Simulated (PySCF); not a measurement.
# C5H8NO2S at 3 levels of theory: results, times and hardware

C5H8NO2S (SMILES CCCC(C#N)S(=O)[O-]) has 17 atoms, and is taken here with a charge of −1 and with spin multiplicity 1. An NMR calculation at the PBE0/pcSseg-1 level (200 basis functions) finished in 32 s in PySCF, on 1 thread of an Intel Xeon 6975P-C (Granite Rapids). Every run below took under a minute.

Neighbour distances include: S–O 1.48 Å, C–S 2.05 Å, C–N 1.16 Å, C–C 1.40 to 1.53 Å. NMR calculations with field gradients, run with PySCF 2.14.0 (with in-house routines). Settings: density fitting. Each one ran with 1 thread of an Intel Xeon 6975P-C (Granite Rapids).

| Method | Basis | Mean C shielding (ppm) | Mean H shielding (ppm) | HOMO–LUMO gap (eV) | Wall time | Notes |
| --- | --- | --- | --- | --- | --- | --- |
| PW91 | 6-311G** (218 functions) | 132.3 | 30.72 | 3.56 | 50 s | also a triplet excitation |
| PBE0 | pcSseg-1 (200 functions) | 134.3 | 30.46 | 5.63 | 32 s |  |
| ωB97X-D | 6-31++G** (214 functions) | 149.4 | 30.62 | 6.80 | 52 s |  |

No ratio to PW91/6-311G** is drawn for PBE0/pcSseg-1 or ωB97X-D/6-31++G**, since the runs differ in settings.

Times are wall-clock times, each measured once on a host shared with other jobs, which makes it rough. The results hold for the settings shown, and need not be converged.
